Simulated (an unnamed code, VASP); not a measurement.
# The cost of calculations on TlTe

The system is a crystal of composition TlTe. A relaxation of cell and atoms at the r²SCAN level (2 atoms, 10×10×10 k mesh) took 30 s in the unnamed code, on 1 thread of a virtual AMD Turin (Zen 5).

Starting cell: 2 atoms, space group Pm-3m, edges of 4.234 Å, angles of 90°, 37.94 Å³ per atom. Relaxation of cell and atoms, run with the unnamed code. Settings: plane waves to 500 eV with PAW; a 10×10×10 k mesh; no spin polarisation. r²SCAN took 30 s on 1 thread of a virtual AMD Turin (Zen 5). Result: relaxed volume 31.35 Å³/atom, no gap.

Another cell: 2 atoms, space group Pm-3m, edges of 3.836 Å, angles of 90°, 28.21 Å³ per atom. Single point, computed with VASP 6.6.1. Settings: plane waves to 500 eV with PAW (Te, Tl_d); a 6×6×6 k mesh; no spin polarisation; LDA. Result: no gap, pressure 0.0 GPa.

The r²SCAN run was launched with `dft run input.yaml --threads 1 --pin off --max-ram 2560MiB --backend cpu --events-out ev --progress --plain --runs-dir out`.

Times are wall-clock times, each measured once on a shared host, where other jobs can slow it. The unnamed code was a development build of December 2026, and later builds may differ in speed. Results belong to these settings; their convergence is not shown here.
